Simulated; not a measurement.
# Timings for Ca3Tl2Se: PBE and r²SCAN

The system is a crystal of composition Ca3Tl2Se. A run at the r²SCAN level (6 atoms, 6×6×6 k mesh) needed 24 s, on 1 thread of an Intel Xeon at 2.7 GHz.

Cell: 6 atoms, space group P-3m1, edges of 5.335, 5.335 and 6.797 Å, angles of 90°, 90° and 120°, 27.92 Å³ per atom. Single points with forces and stress, run with an electronic-structure code. Settings: a 6×6×6 k mesh; no spin polarisation. Each run used 1 thread of an Intel Xeon at 2.7 GHz.

| Method | Basis | Gap (eV) | Pressure (GPa) | Largest force (eV/Å) | Wall time | Notes |
| --- | --- | --- | --- | --- | --- | --- |
| PBE | PAW, 420 eV | none | 0.0 | 0.005 | 88 s | also bands on a path, DOS, Bader charges, populations and fields on a grid |
| r²SCAN | PAW, 500 eV | none | −1.1 | 0.078 | 24 s |  |

No cost ratio is given, since the runs differ in settings.

The r²SCAN run was launched with `dft run input.yaml --threads 1 --pin off --max-ram 2560MiB --backend cpu --events-out ev --progress --plain --runs-dir out`.

Times are wall-clock times, each measured once on a host shared with other jobs, which makes it rough. The times of the program are those of a development build of December 2026. Results belong to these settings; their convergence is not shown here.
